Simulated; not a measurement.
# The cost of calculations on C8H6O

C8H6O (SMILES C#CC1=CCC(C=O)=C1) has 15 atoms, and is taken here as neutral and with spin multiplicity 1. A run at the CCSD(T)/def2-SVP level (156 basis functions) finished in 2.2 min, on 2 threads of an Arm Neoverse V1. Every run below took under five minutes.

Neighbour distances: C–O 1.21 Å, C–C 1.21 to 1.49 Å, C–H 1.07 to 1.12 Å. Single points, run with an electronic-structure code. Hardware for each run: 2 threads of an Arm Neoverse V1.
- MP2 (def2-TZVPP, 363 functions; 9 frozen orbitals): 32 s; energy −382.80787 hartree, correlation energy −1.46701 hartree
- CCSD(T) (def2-SVP, 156 functions; 9 frozen orbitals): 2.2 min; energy −382.22054 hartree, correlation energy −1.30772 hartree

No cost ratio is given, since the runs differ in settings.

Another geometry was used too. Neighbour distances: C–O 1.21 Å, C–C 1.20 to 1.50 Å, C–H 1.05 to 1.11 Å. Single point, run with an electronic-structure code. Settings: def2-SVP (156 functions); no search from other starts. r²SCAN-D4 took 5.4 s on 2 threads of an Arm Neoverse V1. Result: energy −383.07587 hartree, HOMO–LUMO gap 3.01 eV.

The CCSD(T)/def2-SVP run was launched with `dft run input.yaml --threads 2 --pin off --max-ram 5220MiB --events-out events.jsonl --progress --plain --runs-dir runs`.

Times are wall-clock times, each measured once on a host shared with other jobs, which makes it rough. The program was a development build of December 2026, and later builds may differ in speed. Unless noted, its times include a search for a lower state from other starts. Results belong to these settings; their convergence is not shown here.
